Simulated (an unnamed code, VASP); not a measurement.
# The cost of calculations on Ga3AlP4

The system is a crystal of composition Ga3AlP4. A run at the r²SCAN level (8 atoms, 6×6×6 k mesh) took 4.4 min in VASP, with 1 MPI rank on an Intel Xeon.

Cell: 8 atoms, space group Pm-3m, edges of 5.099 Å, angles of 90°, 16.57 Å³ per atom. Single points, run with VASP 6.6.1. Settings: a 6×6×6 k mesh; no spin polarisation. Each one ran with 1 MPI rank on an Intel Xeon.
- PBE (plane waves to 500 eV with PAW (Al, Ga_d, P)): 78 s; no gap, pressure 2.4 GPa
- r²SCAN (plane waves to 550 eV with PAW (Al, Ga_d, P)): 4.4 min; no gap, pressure 0.2 GPa

No cost ratio is given, since the runs differ in settings. The time of r²SCAN includes a first step with PBE, which took 78 s.

Starting cell: 8 atoms, space group Pm-3m, edges of 5.142 Å, angles of 90°, 16.99 Å³ per atom. Relaxation of cell and atoms, run with the unnamed code. Settings: plane waves to 500 eV with PAW; a 4×4×4 k mesh; no spin polarisation; r²SCAN on 2 threads of an AMD EPYC 7R13 (Zen 3). Result: relaxed volume 16.57 Å³/atom, no gap.

Each step of the r²SCAN (VASP) run was launched with `mpirun -np 1 vasp_std > vasp.out`.

Times are wall-clock times, each measured once on a host shared with other jobs, which makes it rough. The unnamed code was a development build of December 2026. The results hold for the settings shown, and need not be converged.
